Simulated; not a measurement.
The cost of calculations on C5H7BO

C5H7BO (SMILES CC1=C(O)BC=C1) has 14 atoms, and is taken here as neutral and with spin multiplicity 1. A run at the r²SCAN-D4/def2-SVP level (133 basis functions) needed 1.6 s, on 2 threads of an Intel Xeon 6975P-C (Granite Rapids).

Neighbour distances include: C–O 1.36 Å, C–C 1.34 to 1.50 Å, B–C 1.56 to 1.59 Å, O–H 0.97 Å. Single points, run with an electronic-structure code. Each one ran with 2 threads of an Intel Xeon 6975P-C (Granite Rapids).

Method     Basis                     Energy (hartree)  HOMO–LUMO gap (eV)  Wall time  Notes
r²SCAN-D4  def2-SVP (133 functions)  −294.36064        1.31                1.6 s      no search from other starts
HF         STO-3G (42 functions)     −289.24208        –                   0.18 s

No ratio is drawn from the two times, since the runs differ in settings.

The r²SCAN-D4/def2-SVP run was launched with:
    dft run input.yaml --threads 2 --pin off --max-ram 5220MiB --events-out events.jsonl --progress --plain --runs-dir runs

Each time is the wall time of a single run on a shared host, where other jobs can slow it. The times of the program are those of a development build of December 2026. Unless noted, its times include a search for a lower state from other starts. The results hold for the settings shown, and need not be converged.
